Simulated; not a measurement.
# How long does CCSD(T) take for C2H7BOSi?

C2H7BOSi has 12 atoms, and is taken here as neutral and with spin multiplicity 1. A run at the CCSD(T)/def2-TZVPP level (264 basis functions) needed 1.9 min, on 4 threads of an Arm Neoverse V2. Every run below took under five minutes.

Neighbour distances include: Si–C 1.85 Å, B–Si 1.97 Å, C–O 1.34 Å, C–C 1.37 Å. Single points, computed with an electronic-structure code. Each run used 4 threads of an Arm Neoverse V2.

| Method | Basis | Energy (hartree) | Correlation energy (hartree) | HOMO–LUMO gap (eV) | Dipole (D) | Wall time | Notes |
| --- | --- | --- | --- | --- | --- | --- | --- |
| PBE-D4 | def2-TZVPP (264 functions) | −469.63533 | – | 4.21 | 2.70 | 2.2 s | also forces |
| r²SCAN-D4 | def2-TZVPP (264 functions) | −469.87998 | – | 4.59 | 2.72 | 4.1 s | also forces |
| B3LYP-D4 | def2-TZVPP (264 functions) | −470.04877 | – | 5.68 | 2.63 | 3.9 s | also forces |
| PBE0-D4 | def2-TZVPP (264 functions) | −469.67783 | – | 6.10 | – | 2.3 s |  |
| ωB97X-V | def2-TZVPP (264 functions) | −469.90301 | – | 10.31 | – | 6.5 s |  |
| B2PLYP | def2-TZVPP (264 functions) | −469.72885 | – | – | – | 4.5 s | 9 frozen orbitals |
| MP2 | def2-QZVPP (508 functions) | −469.17393 | −0.86884 | – | – | 19 s | 9 frozen orbitals |
| CCSD(T) | def2-TZVPP (264 functions) | −469.18034 | −0.89239 | – | – | 1.9 min | 9 frozen orbitals |

On like hardware and at like settings, r²SCAN-D4/def2-TZVPP took about 1.8 times as long as PBE-D4/def2-TZVPP, and B3LYP-D4/def2-TZVPP about 1.7 times. No ratio to PBE-D4/def2-TZVPP is drawn for the other higher levels, since the runs differ in settings.

The CCSD(T)/def2-TZVPP run was launched with `dft run in.yaml --threads 4 --pin off --events-out ev --progress --plain --max-ram 10444MiB`.

Times are wall-clock times, each measured once on a shared host, where other jobs can slow it. The program was a development build of December 2026, and later builds may differ in speed. Unless noted, its times include a search for a lower state from other starts. The results hold for the settings shown, and need not be converged.
